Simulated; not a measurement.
# How long does CCSD(T) take for GaBH2?

GaBH2 has 4 atoms, and is taken here with a charge of +1 and with spin multiplicity 2. A run at the CCSD(T)/def2-QZVPP level (206 basis functions) took 4.9 min, on 1 thread of an Arm Neoverse V1. Every run below took under ten minutes.

Neighbour distances: Ga–B 2.04 Å, Ga–H 1.56 Å. Single points, computed with an electronic-structure code.

| Method | Basis | Energy (hartree) | Correlation energy (hartree) | Wall time | Hardware | Notes |
| --- | --- | --- | --- | --- | --- | --- |
| BLYP | def2-QZVPP (206 functions) | −1950.53887 | – | 16 s | 1 thread, Arm Neoverse V1 | unrestricted |
| PBE | def2-QZVPP (206 functions) | −1950.13391 | – | 13 s | 1 thread, Arm Neoverse V1 | unrestricted |
| B97M-V | def2-QZVPP (206 functions) | −1950.11351 | – | 48 s | 1 thread, Arm Neoverse V1 | unrestricted |
| r²SCAN | def2-QZVPP (206 functions) | −1950.44196 | – | 31 s | 1 thread, Arm Neoverse V1 | unrestricted |
| HF | def2-QZVPP (206 functions) | −1948.71786 | – | 21 s | 1 thread, Arm Neoverse V1 | unrestricted |
| B3LYP | def2-QZVPP (206 functions) | −1950.53057 | – | 12 s | 1 thread, Arm Neoverse V1 | unrestricted |
| PBE0 | def2-QZVPP (206 functions) | −1950.17729 | – | 10 s | 1 thread, Arm Neoverse V1 | unrestricted |
| ωB97M-V | def2-QZVPP (206 functions) | −1950.34702 | – | 33 s | 1 thread, Arm Neoverse V1 | unrestricted |
| B2PLYP | def2-QZVPP (206 functions) | −1950.02797 | – | 21 s | 1 thread, Arm Neoverse V1 | 15 frozen orbitals; unrestricted |
| CCSD(T) | def2-TZVPP (107 functions) | −1948.81898 | −0.14567 | 9.0 s | 1 × NVIDIA H100 + 2 threads, AMD EPYC 7R13 (Zen 3) | 15 frozen orbitals; restricted open-shell |
| CCSD(T) | def2-QZVPP (206 functions) | −1948.86654 | −0.15110 | 4.9 min | 1 thread, Arm Neoverse V1 | 15 frozen orbitals; restricted open-shell |

No ratio to PBE/def2-QZVPP is drawn for the higher levels, because of different hardware or settings or searches for a lower state. A busy host probably lengthened the run of CCSD(T)/def2-TZVPP.

The CCSD(T)/def2-QZVPP run was launched with `dft run in.yaml --threads 1 --pin off --events-out ev --progress --plain --max-ram 2393MiB`.

Each time is the wall time of a single run on a shared host, where other jobs can slow it. Other jobs may have used the GPU too. The program was a development build of December 2026, and later builds may differ in speed. Unless noted, its times include a search for a lower state from other starts. Results belong to these settings; their convergence is not shown here.
